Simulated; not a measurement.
# Timings for Gd6: PBEsol and r²SCAN

The system is a slab of composition Gd6. A run at the r²SCAN level (6 atoms, 10×10×1 k mesh) took 88 s, on 4 threads of an Arm Neoverse V2.

Starting cell: 6 atoms, edges of 3.566, 3.566 and 30.241 Å, angles of 90°, 90° and 60°. Relaxation of the atoms, computed with an electronic-structure code. Further output: populations. Settings: plane waves to 420 eV with PAW (an earlier set); an 11×11×1 k mesh; spin-polarised. PBEsol took 1.7 min on 4 threads of an Arm Neoverse V2. Result: no gap, net moment 45.80 μB.

Another structure of this composition: 6 atoms, edges of 3.638, 3.638 and 30.771 Å, angles of 90°, 90° and 60°. Single point with forces and populations, computed with an electronic-structure code. Settings: plane waves to 500 eV with PAW (an earlier set); a 10×10×1 k mesh; spin-polarised. r²SCAN took 88 s on 4 threads of an Arm Neoverse V2. Result: no gap, largest force 0.180 eV/Å, net moment 49.03 μB.

The r²SCAN run was launched with `dft run input.yaml --threads 4 --pin off --max-ram 10240MiB --backend cpu --events-out ev --progress --plain --runs-dir out`.

Each time is the wall time of a single run on a host shared with other jobs, which makes it rough. The times of the program are those of a development build of December 2026. With spin, its times can include a search for a lower state. Some runs may not have reached the lowest state. The results hold for the settings shown, and need not be converged.
